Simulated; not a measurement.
# How long does r²SCAN take for EuIrGe2?

The system is a crystal of composition EuIrGe2. A relaxation of cell and atoms at the r²SCAN level (8 atoms, 8×8×8 k mesh) finished in 4.8 min, on 8 threads of an Arm Neoverse V2. Every run below took under ten minutes.

Starting cell: 8 atoms, space group Cmcm, edges of 8.979, 8.979 and 4.282 Å, angles of 90°, 90° and 151.2°, 20.82 Å³ per atom. Relaxations of cell and atoms, computed with an electronic-structure code. Further output: populations. Settings: an 8×8×8 k mesh; spin-polarised. Hardware for each run: 8 threads of an Arm Neoverse V2.
- PBE (plane waves to 420 eV with PAW): 3.1 min; relaxed volume 20.88 Å³/atom, no gap, net moment 13.67 μB
- PBEsol (plane waves to 420 eV with PAW; also fields on a grid): 4.5 min; relaxed volume 19.96 Å³/atom, no gap, net moment 13.60 μB
- r²SCAN (plane waves to 500 eV with PAW): 4.8 min; relaxed volume 20.50 Å³/atom, no gap, net moment 13.75 μB

No ratio to PBE is drawn for r²SCAN, since the runs differ in settings.

The r²SCAN run was launched with `dft run input.yaml --threads 8 --pin off --max-ram 14336MiB --backend cpu --events-out ev --progress --plain --runs-dir out`.

Times are wall-clock times, each measured once on a shared host, where other jobs can slow it. The program was a development build of December 2026, and later builds may differ in speed. Some runs may not have reached the lowest state. Results belong to these settings; their convergence is not shown here.
